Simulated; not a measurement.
# Cs2GeAs2 at 2 levels of theory: results, times and hardware

The system is a crystal of composition Cs2GeAs2. A relaxation of cell and atoms at the r²SCAN level (10 atoms, 4×4×4 k mesh) finished in 5.7 min, on 2 threads of an Arm Neoverse V1, building on an earlier run. Every run below took under ten minutes.

Starting cell: 10 atoms, space group Ibam, edges of 6.840, 8.840 and 8.840 Å, angles of 70.7°, 112.8° and 67.2°, 37.52 Å³ per atom. Relaxation of cell and atoms, run with an electronic-structure code. Further output: DOS, Bader charges, populations and fields on a grid. Settings: plane waves to 500 eV with PAW; a 4×4×4 k mesh; no spin polarisation; started from an earlier run. r²SCAN took 5.7 min on 2 threads of an Arm Neoverse V1. Result: relaxed volume 37.40 Å³/atom, gap 1.28 eV.

Starting cell: 10 atoms, space group Ibam, edges of 6.766, 8.745 and 8.745 Å, angles of 70.7°, 112.8° and 67.2°, 36.32 Å³ per atom. Relaxation of the atoms, run with an electronic-structure code. Further output: DOS, Bader charges, populations and fields on a grid. Settings: plane waves to 420 eV with PAW; a 4×4×4 k mesh; no spin polarisation; started from an earlier run. PBE took 2.5 min on 2 threads of an Arm Neoverse V1. Result: gap 0.90 eV.

The r²SCAN run was launched with `dft run input.yaml --threads 2 --pin off --max-ram 3584MiB --backend cpu --events-out ev --progress --plain --runs-dir out`.

Times are wall-clock times, each measured once on a shared host, where other jobs can slow it. The program was a development build of December 2026, and later builds may differ in speed. Gaps are read on the k mesh, which can miss the band edges. Results belong to these settings; their convergence is not shown here.
